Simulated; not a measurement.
# How long does CCSD(T) take for CH8AlCl2NSi?

CH8AlCl2NSi (SMILES [CH3][Al-]([Cl])([Cl])[NH2+][SiH3]) has 14 atoms, and is taken here as neutral and with spin multiplicity 1. A run at the CCSD(T)/def2-SVP level (140 basis functions) needed 12 s, on 4 threads of an Arm Neoverse V2. Every run below took under a minute.

Neighbour distances include: Al–Cl 2.14 Å, Si–N 1.79 Å, Al–N 2.03 Å, Al–C 1.95 Å. Single points, run with an electronic-structure code. Each one ran with 4 threads of an Arm Neoverse V2.

| Method | Basis | Energy (hartree) | Correlation energy (hartree) | HOMO–LUMO gap (eV) | Dipole (D) | Wall time | Notes |
| --- | --- | --- | --- | --- | --- | --- | --- |
| BLYP-D4 | def2-TZVPP (342 functions) | −1550.25653 | – | 4.90 | – | 3.7 s |  |
| revPBE-D4 | def2-TZVPP (342 functions) | −1550.00403 | – | 4.99 | – | 3.8 s |  |
| B97M-V | def2-TZVPP (342 functions) | −1549.91911 | – | 5.44 | – | 15 s |  |
| r²SCAN-D4 | def2-TZVPP (342 functions) | −1550.13023 | – | 5.65 | 5.84 | 8.0 s | also forces |
| HSE06-D4 | def2-TZVPP (342 functions) | −1549.61374 | – | 6.30 | – | 7.0 s |  |
| PBE0-D4 | def2-TZVPP (342 functions) | −1549.64853 | – | 7.08 | – | 7.0 s |  |
| ωB97X-V | def2-TZVPP (342 functions) | −1550.04814 | – | 11.42 | – | 15 s |  |
| B2PLYP | def2-TZVPP (342 functions) | −1549.71271 | – | – | – | 10 s | 22 frozen orbitals |
| MP2 | def2-TZVPP (342 functions) | −1548.12423 | −0.98909 | – | – | 6.5 s | 22 frozen orbitals |
| RPA@PBE | def2-TZVPP (342 functions) | −1548.74842 | −1.68548 | – | – | 9.0 s | 22 frozen orbitals |
| CCSD(T) | def2-SVP (140 functions) | −1547.37242 | −0.84961 | – | – | 12 s | 22 frozen orbitals |

With matching settings and hardware, B2PLYP/def2-TZVPP took about 2.7 times as long as BLYP-D4/def2-TZVPP, MP2/def2-TZVPP about 1.8 times and RPA@PBE/def2-TZVPP about 2.4 times. No ratio to BLYP-D4/def2-TZVPP is drawn for r²SCAN-D4/def2-TZVPP or CCSD(T)/def2-SVP, since the runs differ in settings.

The CCSD(T)/def2-SVP run was launched with `dft run in.yaml --threads 4 --pin off --events-out ev --progress --plain --max-ram 11315MiB`.

Each time is the wall time of a single run on a host shared with other jobs, which makes it rough. The program was a development build of December 2026, and later builds may differ in speed. Unless noted, its times include a search for a lower state from other starts. Results belong to these settings; their convergence is not shown here.
